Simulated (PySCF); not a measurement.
# How long does PBE0 take for C6H7FO2?

C6H7FO2 (SMILES COC1=C(F)CCC1=O) has 16 atoms, and is taken here as neutral and with spin multiplicity 1. A TDDFT calculation at the PBE0/def2-SVPD level (245 basis functions) needed 46 s in PySCF, on 1 thread of an Arm Neoverse V1. Every run below took under a minute.

Neighbour distances: C–F 1.35 Å, C–O 1.20 to 1.41 Å, C–C 1.34 to 1.53 Å, C–H 1.09 Å. TDDFT calculations with polarisability, computed with PySCF 2.14.0 (with in-house routines). Settings: density fitting. Each one ran with 1 thread of an Arm Neoverse V1.

| Method | Basis | Lowest singlet excitation (eV) | HOMO–LUMO gap (eV) | Wall time | Notes |
| --- | --- | --- | --- | --- | --- |
| PBE0 | def2-SVPD (245 functions) | 4.20 | 5.88 | 46 s | 6 singlets and 2 triplets |
| ωB97X-D | pcseg-1 (161 functions) | 4.35 | 9.44 | 22 s | 3 singlets |

No ratio is drawn from the two times, since the runs differ in settings.

Times are wall-clock times, each measured once on a host shared with other jobs, which makes it rough. The results hold for the settings shown, and need not be converged.
